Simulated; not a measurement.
# Ba3SiO at 5 levels of theory: results, times and hardware

The system is a crystal of composition Ba3SiO. A run at the HSE06 level (5 atoms, 4×4×4 k mesh) needed 33 s, on one NVIDIA H100 GPU and 2 threads of an AMD EPYC 7R13 (Zen 3).

Cell: 5 atoms, space group Pm-3m, edges of 5.363 Å, angles of 90°, 30.85 Å³ per atom. Single points with forces and stress, computed with an electronic-structure code. Settings: no spin polarisation.
- PBE (plane waves to 420 eV with PAW; 6×6×6 mesh; also bands on a path and fields on a grid): 4.1 s on 2 threads of an AMD EPYC 7R13 (Zen 3); no gap, pressure 0.4 GPa
- r²SCAN (plane waves to 500 eV with PAW; 4×4×4 mesh): 5.5 s on 2 threads of an Arm Neoverse V1; no gap, pressure 0.0 GPa
- HSE06 (plane waves to 420 eV with PAW; 4×4×4 mesh; also bands on a path): 33 s on one NVIDIA H100 GPU and 2 threads of an AMD EPYC 7R13 (Zen 3); no gap, pressure −0.2 GPa
- PBE0 (plane waves to 420 eV with PAW; 4×4×4 mesh): 40 s on one NVIDIA H100 GPU and 2 threads of an AMD EPYC 7R13 (Zen 3); no gap, pressure −0.2 GPa

No ratio to PBE is drawn for r²SCAN, HSE06 or PBE0, since the runs differ in hardware and settings.

Starting cell: 5 atoms, space group Pm-3m, edges of 5.379 Å, angles of 90°, 31.13 Å³ per atom. Relaxations of cell and atoms, computed with an electronic-structure code. Further output: fields on a grid. Settings: a 4×4×4 k mesh; no spin polarisation. Each one ran with 2 threads of an AMD EPYC 7R13 (Zen 3).
- PBEsol (plane waves to 420 eV with PAW): 6.0 s; relaxed volume 29.58 Å³/atom, no gap
- r²SCAN (plane waves to 500 eV with PAW): 11 s; relaxed volume 30.85 Å³/atom, no gap

No ratio is drawn from the two times, since the runs differ in settings.

The r²SCAN (relaxation) run was launched with `dft run input.yaml --threads 2 --pin off --max-ram 20275MiB --backend cpu --events-out ev --progress --plain --runs-dir out`.

Each time is the wall time of a single run on a host shared with other jobs, which makes it rough. Other jobs may have used the GPU too. The times of the program are those of a development build of December 2026. Results belong to these settings; their convergence is not shown here.
